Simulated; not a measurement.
# How long does r²SCAN take for Nb3I8?

The system is a periodic cell of composition Nb3I8. A relaxation of cell and atoms at the r²SCAN level (22 atoms, 4×4×4 k mesh) finished in 7.3 min, on 6 threads of an Intel Xeon Platinum 8259CL (Cascade Lake).

Starting cell: 22 atoms, space group R-3m, edges of 14.581 Å, angles of 30.2°, 31.62 Å³ per atom. Relaxations of cell and atoms, run with an electronic-structure code. Settings: no spin polarisation.
- PBE-D3(BJ) (plane waves to 420 eV with PAW; 6×6×6 mesh): 7.5 min on 8 threads of an Intel Xeon at 2.7 GHz; relaxed volume 30.93 Å³/atom, gap 0.08 eV
- r²SCAN (plane waves to 500 eV with PAW (an earlier set); 4×4×4 mesh): 7.3 min on 6 threads of an Intel Xeon Platinum 8259CL (Cascade Lake); relaxed volume 33.73 Å³/atom, gap 0.10 eV

No cost ratio is given, since the runs differ in hardware and settings.

The r²SCAN run was launched with `dft run input.yaml --threads 6 --pin off --max-ram 14336MiB --backend cpu --events-out ev --progress --plain --runs-dir out`.

Each time is the wall time of a single run on a host shared with other jobs, which makes it rough. The program was a development build of December 2026, and later builds may differ in speed. Gaps are read on the k mesh, which can miss the band edges. The results hold for the settings shown, and need not be converged.
